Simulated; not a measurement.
# The cost of calculations on CBLiN

CBLiN (SMILES [Li][B]C#N) has 4 atoms, and is taken here as neutral and with spin multiplicity 2. A run at the CCSD(T)/def2-TZVPP level (112 basis functions) took 9.3 s, on 2 threads of an Arm Neoverse V1. Every run below took under ten seconds.

Neighbour distances: C–N 1.17 Å, B–C 1.49 Å, Li–B 2.07 Å. Single points, run with an electronic-structure code. Settings: unrestricted. Each run used 2 threads of an Arm Neoverse V1.
- PBE0 (def2-TZVPD, 128 functions; also forces): 3.0 s; energy −124.99622 hartree, dipole 9.38 D
- CCSD(T) (def2-TZVPP, 112 functions; 3 frozen orbitals): 9.3 s; energy −124.89163 hartree, correlation energy −0.47667 hartree

No ratio is drawn from the two times, since the runs differ in settings. ⟨S²⟩ of the unrestricted determinant reaches 0.91, against 0.75 for a pure spin state.

Another geometry was used too. Neighbour distances: C–N 1.18 Å, B–C 1.45 Å, Li–B 1.99 Å. Single point, computed with an electronic-structure code. Settings: def2-SVP (51 functions); unrestricted; no search from other starts. r²SCAN-D4 took 6.0 s on 2 threads of an Arm Neoverse V1. Result: energy −124.94513 hartree.

The CCSD(T)/def2-TZVPP run was launched with `dft run input.yaml --threads 2 --pin off --max-ram 4350MiB --events-out events.jsonl --progress --plain --runs-dir runs`.

Each time is the wall time of a single run on a host shared with other jobs, which makes it rough. The times of the program are those of a development build of December 2026. Unless noted, its times include a search for a lower state from other starts. Results belong to these settings; their convergence is not shown here.
